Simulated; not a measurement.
# C3H5F3OSi at 2 levels of theory: results, times and hardware

C3H5F3OSi (SMILES O=CCC[Si](F)(F)F) has 13 atoms, and is taken here as neutral and with spin multiplicity 3, which need not be its ground state. A run at the PBE0/def2-SVPD level (216 basis functions) needed 11 s, on 4 threads of an Arm Neoverse V1. Every run below took under a minute.

Neighbour distances include: Si–F 1.60 to 1.62 Å, Si–C 1.86 Å, C–O 1.21 Å, C–C 1.50 to 1.53 Å. Single point, run with an electronic-structure code. Settings: def2-SVPD (216 functions); unrestricted. PBE0 took 11 s on 4 threads of an Arm Neoverse V1. Result: energy −780.57212 hartree.

Another geometry was used too. Neighbour distances include: Si–F 1.59 to 1.60 Å, Si–C 1.89 Å, C–O 1.20 Å, C–C 1.49 to 1.53 Å. Single point, run with an electronic-structure code. Settings: def2-SVP (141 functions); unrestricted; no search from other starts. r²SCAN-D4 took 4.5 s on 4 threads of an Arm Neoverse V1. Result: energy −780.89561 hartree.

The PBE0/def2-SVPD run was launched with `dft run input.yaml --threads 4 --pin off --max-ram 7830MiB --events-out events.jsonl --progress --plain --runs-dir runs`.

Times are wall-clock times, each measured once on a host shared with other jobs, which makes it rough. The program was a development build of December 2026, and later builds may differ in speed. Unless noted, its times include a search for a lower state from other starts. The results hold for the settings shown, and need not be converged.
